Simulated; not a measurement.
# Timings for C4H4BNOS: r²SCAN, CCSD(T) and more

C4H4BNOS (SMILES [BH2-]1OC=C2[S+]=CN=C12) has 12 atoms, and is taken here as neutral and with spin multiplicity 1. A run at the CCSD(T)/def2-SVP level (136 basis functions) finished in 22 s, on 2 threads of an Intel Xeon 6975P-C (Granite Rapids). Every run below took under a minute.

Neighbour distances include: C–S 1.72 to 1.74 Å, C–O 1.27 Å, C–N 1.30 to 1.36 Å, B–O 1.56 Å. Single points, run with an electronic-structure code. Hardware for each run: 2 threads of an Intel Xeon 6975P-C (Granite Rapids).
- MP2 (def2-TZVPP, 315 functions; 12 frozen orbitals): 17 s; energy −706.74935 hartree, correlation energy −1.32661 hartree
- CCSD(T) (def2-SVP, 136 functions; 12 frozen orbitals): 22 s; energy −706.09331 hartree, correlation energy −1.16417 hartree

No cost ratio is given, since the runs differ in settings.

Another geometry was used too. Neighbour distances include: C–S 1.73 to 1.75 Å, C–O 1.27 Å, C–N 1.28 to 1.35 Å, B–O 1.54 Å. Single point, run with an electronic-structure code. Settings: def2-SVP (136 functions); no search from other starts. r²SCAN-D4 took 2.9 s on 2 threads of an Intel Xeon 6975P-C (Granite Rapids). Result: energy −707.28919 hartree, HOMO–LUMO gap 3.38 eV.

The CCSD(T)/def2-SVP run was launched with `dft run input.yaml --threads 2 --pin off --max-ram 5220MiB --events-out events.jsonl --progress --plain --runs-dir runs`.

Each time is the wall time of a single run on a host shared with other jobs, which makes it rough. The program was a development build of December 2026, and later builds may differ in speed. Unless noted, its times include a search for a lower state from other starts. Results belong to these settings; their convergence is not shown here.
